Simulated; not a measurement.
# How long does r²SCAN take for C5H5NO?

C5H5NO (SMILES CC1=C(C#N)CO1) has 12 atoms, and is taken here as neutral and with spin multiplicity 1. A run at the r²SCAN-D4/def2-SVP level (123 basis functions) finished in 2.0 s, on 2 threads of an Intel Xeon at 2.7 GHz.

Neighbour distances: C–O 1.37 to 1.44 Å, C–N 1.15 Å, C–C 1.36 to 1.51 Å, C–H 1.09 Å. Single points, computed with an electronic-structure code. Each run used 2 threads of an Intel Xeon at 2.7 GHz.
- r²SCAN-D4 (def2-SVP, 123 functions; no search from other starts): 2.0 s; energy −323.01657 hartree
- HF (STO-3G, 40 functions): 0.29 s; energy −317.44275 hartree

No cost ratio is given, since the runs differ in settings.

The r²SCAN-D4/def2-SVP run was launched with `dft run input.yaml --threads 2 --pin off --max-ram 4350MiB --events-out events.jsonl --progress --plain --runs-dir runs`.

Each time is the wall time of a single run on a host shared with other jobs, which makes it rough. The times of the program are those of a development build of December 2026. Unless noted, its times include a search for a lower state from other starts. The results hold for the settings shown, and need not be converged.
